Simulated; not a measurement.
# Sn79Ge49 at 2 levels of theory: results, times and hardware

The system is a periodic cell of composition Sn79Ge49. A run at the r²SCAN level (128 atoms, 1×1×1 k mesh) finished in 24 s, on one NVIDIA GB300 GPU and 8 threads of an Arm Neoverse V2. Every run below took under a minute.

Cell: 128 atoms, space group P1, edges of 17.584 Å, angles of 60°, 30.04 Å³ per atom. Single point with forces, populations and analysis of states, run with an electronic-structure code. Settings: plane waves to 500 eV with PAW; a 1×1×1 k mesh; no spin polarisation. r²SCAN took 24 s on one NVIDIA GB300 GPU and 8 threads of an Arm Neoverse V2. Result: gap 0.04 eV, largest force 0.265 eV/Å.

Starting cell: 128 atoms, space group P1, edges of 17.568 Å, angles of 60°, 29.95 Å³ per atom. Relaxation of the atoms and part of the cell, computed with an electronic-structure code. Further output: populations. Settings: plane waves to 420 eV with PAW; a 1×1×1 shifted k mesh; no spin polarisation. PBEsol took 26 s on one NVIDIA GB300 GPU and 8 threads of an Arm Neoverse V2. Result: relaxed volume 30.04 Å³/atom, gap 0.10 eV.

The r²SCAN run was launched with `dft run in.yaml --threads 8 --pin off --max-ram 118750MiB --runs-dir r --events-out ev --progress --plain --backend cuda --devices 0,`.

Each time is the wall time of a single run on a shared host, where other jobs can slow it. Other jobs may have used the GPU too. The program was a development build of December 2026, and later builds may differ in speed. Gaps are read on the k mesh, which can miss the band edges. Results belong to these settings; their convergence is not shown here.
